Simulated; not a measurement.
YbTl3: results and run times by method

The system is a crystal of composition YbTl3. A relaxation of cell and atoms at the r²SCAN level (4 atoms, 8×8×8 k mesh) finished in 23 s, on 8 threads of an Arm Neoverse V1.

Starting cell: 4 atoms, space group Pm-3m, edges of 4.628 Å, angles of 90°, 24.79 Å³ per atom. Relaxations of cell and atoms, run with an electronic-structure code. Further output: fields on a grid. Settings: an 8×8×8 k mesh; no spin polarisation.

Method  Basis        Relaxed volume (Å³/atom)  Gap (eV)  Wall time  Hardware
PBE     PAW, 420 eV  28.40                     none      6.7 s      8 threads, Arm Neoverse V2
PBEsol  PAW, 420 eV  26.06                     none      7.7 s      8 threads, Arm Neoverse V1
r²SCAN  PAW, 500 eV  27.01                     none      23 s       8 threads, Arm Neoverse V1

No ratio to PBE is drawn for r²SCAN, since the runs differ in hardware and settings.

The r²SCAN run was launched with:
    dft run input.yaml --threads 8 --pin off --max-ram 14336MiB --backend cpu --events-out ev --progress --plain --runs-dir out

Each time is the wall time of a single run on a host shared with other jobs, which makes it rough. The times of the program are those of a development build of December 2026. The results hold for the settings shown, and need not be converged.
